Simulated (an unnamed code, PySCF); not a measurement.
Timings for C3H8GeOSi: r²SCAN and more

C3H8GeOSi (SMILES CO[SiH2]C#[C][GeH3]) has 14 atoms, and is taken here as neutral and with spin multiplicity 1.

Neighbour distances include: Ge–C 1.89 Å, Si–O 1.62 Å, Si–C 1.86 Å, C–O 1.39 Å. Single points, computed with the unnamed code. Hardware for each run: 4 threads of an Intel Xeon Platinum 8259CL (Cascade Lake).

Method     Basis                     Energy (hartree)  Wall time  Notes
r²SCAN-D4  def2-SVP (146 functions)  −2560.16686       1.5 s      no search from other starts
HF         STO-3G (55 functions)     −2528.05840       0.34 s

No ratio is drawn from the two times, since the runs differ in settings.

Neighbour distances include: Ge–C 1.89 Å, Si–O 1.62 Å, Si–C 1.86 Å, C–O 1.39 Å. TDDFT calculation with polarisability and fields on a grid, run with PySCF 2.14.0 (with in-house routines). Settings: def2-SVPD (209 functions); density fitting; PBE0 (6 singlets and 2 triplets). Result: lowest singlet excitation 5.57 eV, HOMO–LUMO gap 7.35 eV.

The r²SCAN-D4/def2-SVP run was launched with:
    dft run input.yaml --threads 4 --pin off --max-ram 7830MiB --events-out events.jsonl --progress --plain --runs-dir runs

Times are wall-clock times, each measured once on a host shared with other jobs, which makes it rough. The times of the unnamed code are those of a development build of December 2026. Unless noted, its times include a search for a lower state from other starts. Results belong to these settings; their convergence is not shown here.
